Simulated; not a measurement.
# Timings for C2F3: PBE, CCSD(T) and more

C2F3 has 5 atoms, and is taken here as neutral and with spin multiplicity 2. A run at the CCSD(T)/def2-SVP level (70 basis functions) took 2.4 s, on 8 threads of an Intel Xeon 6975P-C (Granite Rapids). Every run below took under ten seconds.

Neighbour distances: C–F 1.33 to 1.34 Å, C–C 1.51 Å. Single points, run with an electronic-structure code. Settings: def2-SVP (70 functions); unrestricted. Each one ran with 8 threads of an Intel Xeon 6975P-C (Granite Rapids).

| Method | Energy (hartree) | Correlation energy (hartree) | Wall time | Notes |
| --- | --- | --- | --- | --- |
| PBE | −374.86726 | – | 0.66 s |  |
| SVWN5 | −372.65369 | – | 0.30 s |  |
| r²SCAN | −375.07120 | – | 2.3 s |  |
| HF | −373.58308 | – | 0.66 s |  |
| B3LYP | −375.23756 | – | 0.64 s |  |
| PBE0-D4 | −374.87013 | – | 0.96 s |  |
| ωB97M-V | −375.14494 | – | 2.1 s |  |
| B2PLYP | −374.94017 | – | 1.1 s | 5 frozen orbitals |
| MP2 | −374.31956 | −0.73648 | 0.76 s | 5 frozen orbitals |
| RPA@PBE | −374.66230 | −1.13941 | 0.96 s | 5 frozen orbitals |
| CCSD(T) | −374.36914 | −0.78605 | 2.4 s | 5 frozen orbitals |

No ratio to PBE is drawn for the higher levels, because of different settings or searches for a lower state. ⟨S²⟩ of the unrestricted determinant reaches 1.10, against 0.75 for a pure spin state. MP2 gives 94 % of the correlation energy of CCSD(T).

The CCSD(T) run was launched with `dft run job.yaml --threads 8 --pin off --max-ram 17400MiB --events-out events.jsonl --progress --plain --runs-dir runs`.

Times are wall-clock times, each measured once on a shared host, where other jobs can slow it. The program was a development build of December 2026, and later builds may differ in speed. Unless noted, its times include a search for a lower state from other starts. The results hold for the settings shown, and need not be converged.
